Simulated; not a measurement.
# How long does r²SCAN take for CH3AlFSi?

CH3AlFSi (SMILES [F][Al+][CH2][SiH]) has 7 atoms, and is taken here with a charge of +1 and with spin multiplicity 3, which need not be its ground state. A run at the r²SCAN-D4/def2-SVP level (79 basis functions) needed 2.1 s, on 1 thread of an Intel Xeon 6975P-C (Granite Rapids).

Neighbour distances include: Al–F 1.64 Å, Si–C 1.86 Å, Al–C 2.16 Å, Si–H 1.46 Å. Single points, run with an electronic-structure code. Settings: unrestricted. Each one ran with 1 thread of an Intel Xeon 6975P-C (Granite Rapids).

| Method | Basis | Energy (hartree) | Wall time | Notes |
| --- | --- | --- | --- | --- |
| r²SCAN-D4 | def2-SVP (79 functions) | −670.95776 | 2.1 s | no search from other starts |
| HF | STO-3G (31 functions) | −661.57565 | 0.22 s |  |

No ratio is drawn from the two times, since the runs differ in settings.

The r²SCAN-D4/def2-SVP run was launched with `dft run input.yaml --threads 1 --pin off --max-ram 2610MiB --events-out events.jsonl --progress --plain --runs-dir runs`.

Each time is the wall time of a single run on a shared host, where other jobs can slow it. The program was a development build of December 2026, and later builds may differ in speed. Unless noted, its times include a search for a lower state from other starts. Results belong to these settings; their convergence is not shown here.
